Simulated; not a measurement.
# How long does CCSD(T) take for InBPNH2?

InBPNH2 has 6 atoms, and is taken here as neutral and with spin multiplicity 1. A run at the CCSD(T)/def2-TZVP level (161 basis functions) needed 53 s, on 2 threads of an AMD EPYC 7R43 (Zen 3). Every run below took under a minute.

Neighbour distances include: In–P 2.72 Å, In–B 2.66 Å, B–P 1.69 Å, B–N 1.42 Å. Single points, run with an electronic-structure code. Hardware for each run: 2 threads of an AMD EPYC 7R43 (Zen 3).

| Method | Basis | Energy (hartree) | HOMO–LUMO gap (eV) | Wall time | Notes |
| --- | --- | --- | --- | --- | --- |
| r²SCAN-D4 | def2-SVP (82 functions) | −612.17162 | 3.23 | 2.5 s | no search from other starts; core potential |
| HF | STO-3G (48 functions) | −6099.01761 | – | 0.55 s |  |

No ratio is drawn from the two times, since the runs differ in settings.

Another geometry was used too. Neighbour distances include: In–P 2.64 Å, In–B 2.75 Å, B–P 1.73 Å, B–N 1.39 Å. Single point, computed with an electronic-structure code. Settings: def2-TZVP (161 functions); core potential. CCSD(T) (11 frozen orbitals) took 53 s on 2 threads of an AMD EPYC 7R43 (Zen 3). Result: energy −611.09734 hartree, correlation energy −0.76026 hartree.

The CCSD(T)/def2-TZVP run was launched with `dft run input.yaml --threads 2 --pin off --max-ram 4350MiB --events-out events.jsonl --progress --plain --runs-dir runs`.

Each time is the wall time of a single run on a shared host, where other jobs can slow it. The program was a development build of December 2026, and later builds may differ in speed. Unless noted, its times include a search for a lower state from other starts. Results belong to these settings; their convergence is not shown here.
